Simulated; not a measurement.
# What HF and r²SCAN cost for C4H6BFSi

C4H6BFSi (SMILES FC1=CC([SiH3])=CB1) has 13 atoms, and is taken here as neutral and with spin multiplicity 1. A run at the r²SCAN-D4/def2-SVP level (132 basis functions) finished in 1.5 s, on 2 threads of an Intel Xeon 6975P-C (Granite Rapids).

Neighbour distances include: Si–C 1.88 Å, C–F 1.35 Å, C–C 1.33 to 1.49 Å, B–C 1.56 to 1.58 Å. Single points, run with an electronic-structure code. Each run used 2 threads of an Intel Xeon 6975P-C (Granite Rapids).

| Method | Basis | Energy (hartree) | HOMO–LUMO gap (eV) | Wall time | Notes |
| --- | --- | --- | --- | --- | --- |
| r²SCAN-D4 | def2-SVP (132 functions) | −569.65488 | 1.60 | 1.5 s | no search from other starts |
| HF | STO-3G (45 functions) | −561.06286 | – | 0.20 s |  |

No cost ratio is given, since the runs differ in settings.

The r²SCAN-D4/def2-SVP run was launched with `dft run input.yaml --threads 2 --pin off --max-ram 5220MiB --events-out events.jsonl --progress --plain --runs-dir runs`.

Times are wall-clock times, each measured once on a shared host, where other jobs can slow it. The times of the program are those of a development build of December 2026. Unless noted, its times include a search for a lower state from other starts. The results hold for the settings shown, and need not be converged.
